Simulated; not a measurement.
# Timings for LiMg5: PBE and r²SCAN

The system is a crystal of composition LiMg5. A relaxation of cell and atoms at the r²SCAN level (6 atoms, 3×3×4 k mesh) took 25 s, on 1 thread of an Arm Neoverse V2. Every run below took under a minute.

Starting cell: 6 atoms, space group P6/mmm, edges of 5.807, 5.807 and 4.664 Å, angles of 90°, 90° and 120°, 22.70 Å³ per atom. Relaxations of cell and atoms, run with an electronic-structure code. Settings: a 3×3×4 k mesh; no spin polarisation. Hardware for each run: 1 thread of an Arm Neoverse V2.
- PBE (plane waves to 420 eV with PAW): 11 s; relaxed volume 25.92 Å³/atom, no gap
- r²SCAN (plane waves to 500 eV with PAW): 25 s; relaxed volume 25.50 Å³/atom, no gap

No cost ratio is given, since the runs differ in settings.

The r²SCAN run was launched with `dft run input.yaml --threads 1 --pin off --max-ram 3072MiB --backend cpu --events-out ev --progress --plain --runs-dir out`.

Times are wall-clock times, each measured once on a shared host, where other jobs can slow it. The program was a development build of December 2026, and later builds may differ in speed. Results belong to these settings; their convergence is not shown here.
